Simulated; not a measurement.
# SiHICl at 6 levels of theory: results, times and hardware

SiHICl has 4 atoms, and is taken here with a charge of +1 and with spin multiplicity 1. A run at the CCSD(T)/def2-TZVPP level (148 basis functions) took 30 s, on 2 threads of an Arm Neoverse V1. Every run below took under a minute.

Neighbour distances: I–Cl 2.39 Å, Si–Cl 2.20 Å, Si–H 1.51 Å. Single points, run with an electronic-structure code. Settings: def2-TZVPP (148 functions); core potential. Hardware for each run: 2 threads of an Arm Neoverse V1.
- PBE-D4: 1.4 s; energy −1047.33674 hartree
- r²SCAN-D4: 3.9 s; energy −1047.72628 hartree
- B3LYP-D4: 2.2 s; energy −1047.81311 hartree
- PBE0-D4: 2.2 s; energy −1047.41368 hartree, HOMO–LUMO gap 3.48 eV
- ωB97M-V: 8.5 s; energy −1047.61456 hartree
- CCSD(T) (14 frozen orbitals): 30 s; energy −1046.16347 hartree, correlation energy −0.80109 hartree

At the same numerical settings on the same kind of machine, r²SCAN-D4 took about 2.8 times as long as PBE-D4, ωB97M-V about 6.1 times and CCSD(T) about 21 times.

The CCSD(T) run was launched with `dft run in.yaml --threads 2 --pin off --events-out ev --progress --plain --max-ram 4352MiB`.

Times are wall-clock times, each measured once on a host shared with other jobs, which makes it rough. The program was a development build of December 2026, and later builds may differ in speed. Unless noted, its times include a search for a lower state from other starts. The results hold for the settings shown, and need not be converged.
